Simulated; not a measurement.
# The cost of calculations on WF5

The system is a crystal of composition WF5. A relaxation of cell and atoms at the r²SCAN level (6 atoms, 6×6×4 k mesh) needed 5.9 min, on 1 thread of an Arm Neoverse V2.

Starting cell: 6 atoms, space group P6/mmm, edges of 5.115, 5.115 and 4.108 Å, angles of 90°, 90° and 120°, 15.51 Å³ per atom. Relaxations of cell and atoms, computed with an electronic-structure code. Further output: populations. Settings: a 6×6×4 k mesh; spin-polarised.

| Method | Basis | Relaxed volume (Å³/atom) | Gap (eV) | Net moment (μB) | Wall time | Hardware |
| --- | --- | --- | --- | --- | --- | --- |
| PBE | PAW, 420 eV | 11.35 | none | 4.11 | 62 s | 1 thread, Intel Xeon 6975P-C (Granite Rapids) |
| r²SCAN | PAW, 500 eV | 10.83 | none | 5.07 | 5.9 min | 1 thread, Arm Neoverse V2 |

No cost ratio is given, since the runs differ in hardware and settings.

The r²SCAN run was launched with `dft run input.yaml --threads 1 --pin off --max-ram 3072MiB --backend cpu --events-out ev --progress --plain --runs-dir out`.

Times are wall-clock times, each measured once on a host shared with other jobs, which makes it rough. The times of the program are those of a development build of December 2026. Some runs may not have reached the lowest state. The results hold for the settings shown, and need not be converged.
